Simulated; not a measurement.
# NbO at 2 levels of theory: results, times and hardware

The system is a crystal of composition NbO. A relaxation of cell and atoms at the r²SCAN level (6 atoms, 10×10×10 k mesh) finished in 72 s, on 1 thread of an Arm Neoverse V1. Every run below took under five minutes.

Starting cell: 6 atoms, space group Pm-3m, edges of 4.250 Å, angles of 90°, 12.79 Å³ per atom. Relaxations of cell and atoms, run with an electronic-structure code. Settings: a 10×10×10 k mesh; no spin polarisation. Hardware for each run: 1 thread of an Arm Neoverse V1.

| Method | Basis | Relaxed volume (Å³/atom) | Gap (eV) | Wall time |
| --- | --- | --- | --- | --- |
| PBE | PAW, 420 eV | 12.65 | none | 34 s |
| r²SCAN | PAW, 500 eV | 12.51 | none | 72 s |

No cost ratio is given, since the runs differ in settings.

The r²SCAN run was launched with `dft run input.yaml --threads 1 --pin off --max-ram 2560MiB --backend cpu --events-out ev --progress --plain --runs-dir out`.

Each time is the wall time of a single run on a host shared with other jobs, which makes it rough. The times of the program are those of a development build of December 2026. The results hold for the settings shown, and need not be converged.
